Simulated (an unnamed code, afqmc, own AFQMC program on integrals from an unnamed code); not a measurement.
# BSi at 14 levels of theory: results, times and hardware

BSi has 2 atoms, and is taken here with a charge of +1 and with spin multiplicity 3, which need not be its ground state. A run at the full CI/cc-pVTZ level (64 basis functions) finished in 48 s in the unnamed code, on one NVIDIA H100 GPU and 2 threads of an AMD EPYC 7R13 (Zen 3).

Neighbour distances: B–Si 2.09 Å. Single points, run with the unnamed code.

| Method | Basis | Energy (hartree) | Correlation energy (hartree) | Wall time | Hardware | Notes |
| --- | --- | --- | --- | --- | --- | --- |
| PBE | cc-pVTZ (64 functions) | −313.64372 | – | 5.0 s | 1 thread, AMD EPYC 7R13 (Zen 3) | unrestricted |
| r²SCAN | cc-pVTZ (64 functions) | −313.78503 | – | 12 s | 1 thread, AMD EPYC 7R13 (Zen 3) | unrestricted |
| HF | cc-pVTZ (64 functions) | −313.17622 | – | 2.5 s | 1 thread, AMD EPYC 7R13 (Zen 3) | unrestricted |
| B3LYP | cc-pVTZ (64 functions) | −313.85649 | – | 2.5 s | 1 thread, AMD EPYC 7R13 (Zen 3) | unrestricted |
| PBE0 | cc-pVTZ (64 functions) | −313.67240 | – | 3.5 s | 1 thread, AMD EPYC 7R13 (Zen 3) | unrestricted |
| ωB97M-V | cc-pVTZ (64 functions) | −313.80893 | – | 12 s | 1 thread, AMD EPYC 7R13 (Zen 3) | unrestricted |
| B2PLYP | cc-pVTZ (64 functions) | −313.69065 | – | 6.0 s | 1 thread, AMD EPYC 7R13 (Zen 3) | 6 frozen orbitals; unrestricted |
| MP2 | STO-3G (14 functions) | −309.61489 | −0.04514 | 0.15 s | 1 thread, Arm Neoverse V2 | 6 frozen orbitals; unrestricted |
| RPA@PBE | cc-pVTZ (64 functions) | −313.42179 | −0.26483 | 7.5 s | 1 thread, AMD EPYC 7R13 (Zen 3) | 6 frozen orbitals; unrestricted |
| CCSD(T) | cc-pVTZ (64 functions) | −313.32172 | −0.14959 | 12 s | 1 thread, AMD EPYC 7R13 (Zen 3) | 6 frozen orbitals; restricted open-shell |
| CCSDT(Q) | cc-pVTZ (64 functions) | −313.32402 | −0.15189 | 10 s | 1 × NVIDIA H100 + 2 threads, AMD EPYC 7R13 (Zen 3) | 6 frozen orbitals; restricted open-shell |
| full CI | cc-pVTZ (64 functions) | −313.32410 | – | 48 s | 1 × NVIDIA H100 + 2 threads, AMD EPYC 7R13 (Zen 3) | 6 frozen orbitals; restricted open-shell |

No ratio to PBE/cc-pVTZ is drawn for the higher levels, because of different hardware or settings or searches for a lower state. CCSDT(Q)/cc-pVTZ lies 2.30 millihartree below CCSD(T)/cc-pVTZ. The T1 diagnostic reaches 0.052, so coupled cluster is less dependable here than usual.

Another geometry was used too. Neighbour distances: B–Si 1.92 Å. Single points, computed with the unnamed code.

| Method | Basis | Energy (hartree) | Wall time | Hardware | Notes |
| --- | --- | --- | --- | --- | --- |
| PBE | cc-pVTZ (64 functions) | −313.64446 | 3.4 s | 1 thread, Arm Neoverse V1 | unrestricted |
| r²SCAN | def2-QZVPP (127 functions) | −313.79282 | 8.0 s | 1 × NVIDIA H100 + 2 threads, AMD EPYC 7R13 (Zen 3) | unrestricted |
| B3LYP | def2-QZVPP (127 functions) | −313.85902 | 13 s | 1 × NVIDIA H100 + 2 threads, AMD EPYC 7R13 (Zen 3) | unrestricted |
| B2PLYP | def2-QZVPP (127 functions) | −313.69177 | 16 s | 1 × NVIDIA H100 + 2 threads, AMD EPYC 7R13 (Zen 3) | 6 frozen orbitals; unrestricted |
| SC-NEVPT2(6,4) | def2-SVP (32 functions) | −313.11714 | 0.82 s | 1 thread, Arm Neoverse V1 | restricted open-shell |

No ratio to PBE/cc-pVTZ is drawn for the higher levels, since the runs differ in hardware or settings. ⟨S²⟩ of the unrestricted determinant reaches 2.28, against 2.00 for a pure spin state.

The geometry is the same as just above. Single point, computed with afqmc (an in-house AFQMC program). Settings: cc-pVTZ (64 functions); unrestricted; 6 correlated electrons; integrals made beforehand. AFQMC/CISD (phaseless, with the CISD trial state; statistical error 0.15 millihartree) result: energy −313.31540 hartree.

The full CI/cc-pVTZ run was launched with `dft run in.yaml --threads 2 --pin off --events-out ev --progress --plain --max-ram 49920MiB --backend cuda --devices 0, --max-vram 37GiB`.

Times are wall-clock times, each measured once on a shared host, where other jobs can slow it. Other jobs may have used the GPU too. The unnamed code was a development build of December 2026, and later builds may differ in speed. Unless noted, its times include a search for a lower state from other starts. The results hold for the settings shown, and need not be converged.
